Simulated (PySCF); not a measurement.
The cost of calculations on C8H7N

C8H7N (SMILES c1ccn2cccc2c1) has 16 atoms, and is taken here as neutral and with spin multiplicity 1. An NMR calculation at the PBE0/pcSseg-1 level (188 basis functions) took 29 s in PySCF, on 1 thread of an Arm Neoverse V2. Every run below took under a minute.

Neighbour distances: C–N 1.35 to 1.40 Å, C–C 1.36 to 1.42 Å, C–H 1.07 to 1.08 Å. NMR calculations with field gradients, computed with PySCF 2.14.0 (with in-house routines). Settings: density fitting. Each one ran with 1 thread of an Arm Neoverse V2.

Method   Basis                      Mean C shielding (ppm)  Mean H shielding (ppm)  HOMO–LUMO gap (eV)  Wall time  Notes
B97-D    6-31++G** (204 functions)  86.5                    24.84                   3.04                46 s       also a triplet excitation and fields on a grid
PBE0     pcSseg-1 (188 functions)   65.8                    24.47                   4.77                29 s       also a triplet excitation and fields on a grid
ωB97X-D  pcSseg-1 (188 functions)   64.6                    24.57                   8.13                22 s

No ratio to B97-D/6-31++G** is drawn for PBE0/pcSseg-1 or ωB97X-D/pcSseg-1, since the runs differ in settings.

Each time is the wall time of a single run on a shared host, where other jobs can slow it. The results hold for the settings shown, and need not be converged.
